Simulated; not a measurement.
# What PBE and CCSD(T) cost for CHB2

CHB2 has 4 atoms, and is taken here as neutral and with spin multiplicity 2. A run at the CCSD(T)/def2-TZVPP level (107 basis functions) needed 5.5 s, on 2 threads of an Arm Neoverse V1. Every run below took under ten seconds.

Neighbour distances: B–C 1.38 Å, B–B 1.90 Å, B–H 1.18 Å. Single points, run with an electronic-structure code. Settings: def2-TZVPP (107 functions); unrestricted. Hardware for each run: 2 threads of an Arm Neoverse V1.

| Method | Energy (hartree) | Correlation energy (hartree) | Wall time | Notes |
| --- | --- | --- | --- | --- |
| PBE-D4 | −88.12483 | – | 1.1 s |  |
| r²SCAN-D4 | −88.20259 | – | 2.5 s |  |
| B3LYP-D4 | −88.26835 | – | 1.2 s |  |
| PBE0-D4 | −88.13470 | – | 1.4 s |  |
| ωB97M-V | −88.21790 | – | 4.4 s |  |
| CCSD(T) | −88.03161 | −0.34563 | 5.5 s | 3 frozen orbitals |

No ratio to PBE-D4 is drawn for the higher levels, because of different settings or searches for a lower state.

The CCSD(T) run was launched with `dft run in.yaml --threads 2 --pin off --events-out ev --progress --plain --max-ram 4352MiB`.

Each time is the wall time of a single run on a shared host, where other jobs can slow it. The times of the program are those of a development build of December 2026. Unless noted, its times include a search for a lower state from other starts. The results hold for the settings shown, and need not be converged.
